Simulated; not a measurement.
# C24H18O8S4 at 2 levels of theory: results, times and hardware

C24H18O8S4 (SMILES c1sc(-c2sc(-c3sc(-c4scc5c4OCCO5)c4c3OCCO4)c3c2OCCO3)c2c1OCCO2) has 54 atoms, and is taken here as neutral and with spin multiplicity 3, which need not be its ground state. A run at the PBE0-D4/def2-SVP level (610 basis functions) finished in 20 s, on one NVIDIA H100 GPU and 2 threads of an AMD EPYC 7R13 (Zen 3). Every run below took under a minute.

Neighbour distances: C–S 1.73 to 1.76 Å, C–O 1.36 to 1.43 Å, C–C 1.38 to 1.52 Å, C–H 1.09 to 1.12 Å. Single points, computed with an electronic-structure code. Settings: def2-SVP (610 functions); unrestricted; no search from other starts; density fitting. Each one ran with one NVIDIA H100 GPU and 2 threads of an AMD EPYC 7R13 (Zen 3).

| Method | Energy (hartree) | Wall time | Notes |
| --- | --- | --- | --- |
| PBE-D4 | −3115.84273 | 13 s | started from an earlier run |
| PBE0-D4 | −3115.99661 | 20 s |  |

No ratio is drawn from the two times, since the runs differ in settings.

The PBE0-D4 run was launched with `dft run in.yaml --threads 2 --pin off --events-out ev --progress --plain --max-ram 32768MiB --backend cuda --devices 0, --max-vram 18GiB`.

Times are wall-clock times, each measured once on a host shared with other jobs, which makes it rough. Other jobs may have used the GPU too. The program was a development build of December 2026, and later builds may differ in speed. Results belong to these settings; their convergence is not shown here.
